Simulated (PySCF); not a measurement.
# Timings for C3H10Ge3: WP04 and PBE0

C3H10Ge3 (SMILES CC#[C][GeH2][GeH2][GeH3]) has 16 atoms, and is taken here as neutral and with spin multiplicity 1. An NMR calculation at the PBE0/pcSseg-1 level (224 basis functions) took 51 s in PySCF, on 1 thread of an Arm Neoverse V2.

Neighbour distances include: Ge–Ge 2.42 Å, Ge–C 1.90 Å, C–C 1.22 to 1.45 Å, Ge–H 1.54 Å. NMR calculations, computed with PySCF 2.14.0 (with in-house routines). Settings: pcSseg-1 (224 functions); density fitting. Each one ran with 1 thread of an Arm Neoverse V2.

| Method | Mean C shielding (ppm) | Mean H shielding (ppm) | HOMO–LUMO gap (eV) | Wall time | Notes |
| --- | --- | --- | --- | --- | --- |
| PBE0 | 117.8 | 27.97 | 7.25 | 51 s | also field gradients |
| WP04 | 108.6 | 28.59 | 6.39 | 47 s |  |

No ratio is drawn from the two times, since the runs differ in settings.

Each time is the wall time of a single run on a host shared with other jobs, which makes it rough. The results hold for the settings shown, and need not be converged.
